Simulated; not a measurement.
# What HF and r²SCAN cost for AlBH4O

AlBH4O has 7 atoms, and is taken here as neutral and with spin multiplicity 1. A run at the r²SCAN-D4/def2-SVP level (66 basis functions) finished in 0.74 s, on 2 threads of an Arm Neoverse V2.

Neighbour distances: Al–O 1.68 Å, B–O 1.25 Å, Al–H 1.54 Å. No bond of normal length joins AlBH2O, H and H, which come within 0.82 Å. Single points, computed with an electronic-structure code. Each one ran with 2 threads of an Arm Neoverse V2.

| Method | Basis | Energy (hartree) | Wall time | Notes |
| --- | --- | --- | --- | --- |
| r²SCAN-D4 | def2-SVP (66 functions) | −344.62910 | 0.74 s | no search from other starts |
| HF | STO-3G (23 functions) | −339.49792 | 0.06 s |  |

No cost ratio is given, since the runs differ in settings.

The r²SCAN-D4/def2-SVP run was launched with `dft run input.yaml --threads 2 --pin off --max-ram 4350MiB --events-out events.jsonl --progress --plain --runs-dir runs`.

Times are wall-clock times, each measured once on a shared host, where other jobs can slow it. The program was a development build of December 2026, and later builds may differ in speed. Unless noted, its times include a search for a lower state from other starts. Results belong to these settings; their convergence is not shown here.
